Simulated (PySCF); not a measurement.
C3H12Ge2Si: results and run times by method

C3H12Ge2Si (SMILES C=[CH][GeH]([CH3])[GeH2][SiH3]) has 18 atoms, and is taken here as neutral and with spin multiplicity 1. An NMR calculation at the PBE0/pcSseg-1 level (217 basis functions) needed 33 s in PySCF, on 1 thread of an Arm Neoverse V2. Every run below took under a minute.

Neighbour distances include: Ge–Ge 2.43 Å, Ge–Si 2.39 Å, Ge–C 1.95 to 1.96 Å, C–C 1.34 Å. NMR calculations, computed with PySCF 2.14.0 (with in-house routines). Settings: pcSseg-1 (217 functions); density fitting. Hardware for each run: 1 thread of an Arm Neoverse V2.

Method  Mean C shielding (ppm)  Mean H shielding (ppm)  HOMO–LUMO gap (eV)  Wall time  Notes
KT3     95.4                    27.88                   5.39                43 s
PBE0    89.1                    27.68                   7.29                33 s       continuum solvent, tetrahydrofuran

No cost ratio is given, since the runs differ in settings.

Times are wall-clock times, each measured once on a host shared with other jobs, which makes it rough. The results hold for the settings shown, and need not be converged.
